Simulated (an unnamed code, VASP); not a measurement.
# Timings for TiAl24O36Cl4: PBE, HSE06 and more

The system is a slab of composition TiAl24O36Cl4. A run at the HSE06-D3(BJ) level (65 atoms, 1×1×1 k mesh) finished in 7.2 s in the unnamed code, on one NVIDIA H100 GPU and 4 threads of an AMD EPYC 7R13 (Zen 3).

Cell: 65 atoms, edges of 9.518, 9.518 and 21.506 Å, angles of 90°, 90° and 120°. Single points, run with the unnamed code. Settings: a 1×1×1 k mesh; no spin polarisation. Each run used one NVIDIA H100 GPU and 4 threads of an AMD EPYC 7R13 (Zen 3).
- PBE-D3(BJ) (plane waves to 420 eV with PAW; also forces): 3.0 s; gap 0.67 eV, largest force 6.150 eV/Å
- r²SCAN+rVV10 (plane waves to 500 eV with PAW; also forces): 9.8 s; gap 0.82 eV, largest force 7.261 eV/Å
- HSE06-D3(BJ) (plane waves to 420 eV with PAW): 7.2 s; gap 1.68 eV

No ratio to PBE-D3(BJ) is drawn for r²SCAN+rVV10 or HSE06-D3(BJ), since the runs differ in settings. The gap is 1.01 eV wider with HSE06-D3(BJ) than with PBE-D3(BJ). The forces show that the atoms are well away from equilibrium.

The cell is the same as above. Single points with forces, stress and fields on a grid, run with VASP 6.6.1. Settings: a 1×1×1 k mesh; no spin polarisation.
- PBE-D3(BJ) (plane waves to 520 eV with PAW (Al, Cl, O, Ti_sv)): largest force 6.552 eV/Å
- r²SCAN+rVV10 (plane waves to 580 eV with PAW (Al, Cl, O, Ti_sv)): gap 0.80 eV, largest force 7.233 eV/Å
- HSE06-D3(BJ) (plane waves to 520 eV with PAW (Al, Cl, O, Ti_sv); PRECFOCK = Fast): gap 1.68 eV, largest force 7.801 eV/Å

The forces show that the atoms are well away from equilibrium.

Each step of the HSE06-D3(BJ) (VASP) run was launched with `mpirun -np 4 vasp_gam > vasp.out`.

Each time is the wall time of a single run on a shared host, where other jobs can slow it. Other jobs may have used the GPU too. The times of the unnamed code are those of a development build of December 2026. Gaps lie between the cell's highest filled and lowest empty level on the k mesh. The 1×1×1 mesh is coarse, and a denser one would cost more. Results belong to these settings; their convergence is not shown here.
